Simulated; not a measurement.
# CH3BBr: results and run times by method

CH3BBr has 6 atoms, and is taken here with a charge of +1 and with spin multiplicity 1. A run at the CCSD(T)/def2-TZVPP level (152 basis functions) finished in 32 s, on 2 threads of an Arm Neoverse V1.

Neighbour distances: C–Br 1.77 Å, B–C 1.52 Å, C–H 1.09 Å, B–H 1.20 Å. Single points, run with an electronic-structure code. Settings: def2-TZVPP (152 functions). Each one ran with 2 threads of an Arm Neoverse V1.

| Method | Energy (hartree) | Correlation energy (hartree) | HOMO–LUMO gap (eV) | Wall time | Notes |
| --- | --- | --- | --- | --- | --- |
| PBE-D4 | −2638.07374 | – | – | 1.5 s |  |
| r²SCAN-D4 | −2638.49557 | – | – | 3.1 s |  |
| B3LYP-D4 | −2638.59639 | – | – | 2.5 s |  |
| PBE0-D4 | −2638.16877 | – | 4.86 | 2.3 s |  |
| ωB97M-V | −2638.37026 | – | – | 7.5 s |  |
| CCSD(T) | −2636.94224 | −0.56060 | – | 32 s | 11 frozen orbitals |

On like hardware and at like settings, r²SCAN-D4 took about 2.1 times as long as PBE-D4, ωB97M-V about 5.0 times and CCSD(T) about 21 times.

The CCSD(T) run was launched with `dft run in.yaml --threads 2 --pin off --events-out ev --progress --plain --max-ram 4352MiB`.

Each time is the wall time of a single run on a shared host, where other jobs can slow it. The program was a development build of December 2026, and later builds may differ in speed. Unless noted, its times include a search for a lower state from other starts. Results belong to these settings; their convergence is not shown here.
